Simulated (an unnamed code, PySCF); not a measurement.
What BLYP and CCSD(T) cost for C3H5F3

C3H5F3 (SMILES CCC(F)(F)F) has 11 atoms, and is taken here as neutral and with spin multiplicity 1. A run at the CCSD(T)/def2-TZVPP level (256 basis functions) finished in 7.0 s in the unnamed code, on one NVIDIA H100 GPU and 2 threads of an AMD EPYC 7R13 (Zen 3). Every run below took under a minute.

Neighbour distances: C–F 1.34 Å, C–C 1.50 to 1.52 Å, C–H 1.09 Å. Single points, computed with the unnamed code.

Method      Basis                        Energy (hartree)  Correlation energy (hartree)  HOMO–LUMO gap (eV)  Dipole (D)  Wall time  Hardware                                            Notes
BLYP-D4     def2-TZVPP (256 functions)   −416.98863        –                             8.95                –           3.2 s      2 threads, AMD EPYC 7R13 (Zen 3)
revPBE-D4   def2-TZVPP (256 functions)   −416.94209        –                             9.02                –           3.3 s      2 threads, AMD EPYC 7R13 (Zen 3)
B97M-V      def2-TZVPP (256 functions)   −416.95692        –                             9.73                –           11 s       2 threads, AMD EPYC 7R13 (Zen 3)
r²SCAN-D4   def2-TZVPP (256 functions)   −416.87182        –                             10.24               2.33        7.0 s      2 threads, AMD EPYC 7R13 (Zen 3)                    also forces
HSE06-D4    def2-TZVPP (256 functions)   −416.62233        –                             10.68               –           4.3 s      2 threads, AMD EPYC 7R13 (Zen 3)
PBE0-D4     def2-TZVPP (256 functions)   −416.64160        –                             11.46               –           3.8 s      2 threads, AMD EPYC 7R13 (Zen 3)
r²SCANh-D4  def2-TZVPP (256 functions)   −416.85120        –                             11.07               –           6.5 s      2 threads, AMD EPYC 7R13 (Zen 3)
B2PLYP      def2-TZVPP (256 functions)   −416.79383        –                             –                   –           7.5 s      2 threads, AMD EPYC 7R13 (Zen 3)                    6 frozen orbitals
MP2         cc-pV(Q+d)Z (480 functions)  −416.40908        −1.36215                      –                   –           2.8 s      1 × NVIDIA H100 + 2 threads, AMD EPYC 7R13 (Zen 3)  6 frozen orbitals
RPA@PBE     def2-TZVPP (256 functions)   −416.90773        −1.94240                      –                   –           9.0 s      2 threads, AMD EPYC 7R13 (Zen 3)                    6 frozen orbitals
CCSD(T)     def2-TZVPP (256 functions)   −416.35873        −1.32280                      –                   –           7.0 s      1 × NVIDIA H100 + 2 threads, AMD EPYC 7R13 (Zen 3)  6 frozen orbitals

On like hardware and at like settings, PBE0-D4/def2-TZVPP took about 0.34 times as long as B97M-V/def2-TZVPP, and B2PLYP/def2-TZVPP about 0.68 times. A ratio under one can come from fewer iterations or a quieter host. No ratio to B97M-V/def2-TZVPP is drawn for MP2/cc-pV(Q+d)Z, RPA@PBE/def2-TZVPP or CCSD(T)/def2-TZVPP, because of different hardware or settings or possibly different loads on the hosts.

Neighbour distances: C–F 1.34 Å, C–C 1.50 to 1.52 Å, C–H 1.09 Å. NMR calculations, computed with PySCF 2.14.0 (with in-house routines). Settings: pcSseg-2 (286 functions); density fitting. Each run used 1 thread of an AMD EPYC 9R45 (Zen 5).

Method  Mean C shielding (ppm)  Mean H shielding (ppm)  HOMO–LUMO gap (eV)
KT3     123.1                   30.15                   8.53
B97-2   125.4                   30.17                   10.65

The CCSD(T)/def2-TZVPP run was launched with:
    dft run in.yaml --threads 2 --pin off --events-out ev --progress --plain --max-ram 22528MiB --backend cuda --devices 0, --max-vram 18GiB

Each time is the wall time of a single run on a host shared with other jobs, which makes it rough. Other jobs may have used the GPU too. The times of the unnamed code are those of a development build of December 2026. Unless noted, its times include a search for a lower state from other starts. The results hold for the settings shown, and need not be converged.
